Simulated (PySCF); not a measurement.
# Timings for CH3ClLiNO: CAM-B3LYP and PBE0

CH3ClLiNO has 8 atoms, and is taken here as neutral and with spin multiplicity 1. An NMR calculation at the PBE0/pcSseg-2 level (214 basis functions) finished in 27 s in PySCF, on 1 thread of an Arm Neoverse V1. Every run below took under a minute.

Neighbour distances include: Li–Cl 2.14 Å, C–O 1.24 Å, C–N 1.32 Å, Li–O 1.85 Å. TDDFT calculation with polarisability, run with PySCF 2.14.0 (with in-house routines). Settings: def2-SVPD (126 functions); density fitting. CAM-B3LYP (6 singlets and 2 triplets) took 13 s on 1 thread of an Arm Neoverse V1. Result: lowest singlet excitation 6.03 eV, HOMO–LUMO gap 8.65 eV.

The geometry is the same as above. NMR calculation with field gradients, computed with PySCF 2.14.0 (with in-house routines). Settings: pcSseg-2 (214 functions); density fitting. PBE0 took 27 s on 1 thread of an Arm Neoverse V1. Result: mean C shielding 9.1 ppm, mean H shielding 22.90 ppm, HOMO–LUMO gap 6.65 eV.

Times are wall-clock times, each measured once on a shared host, where other jobs can slow it. Results belong to these settings; their convergence is not shown here.
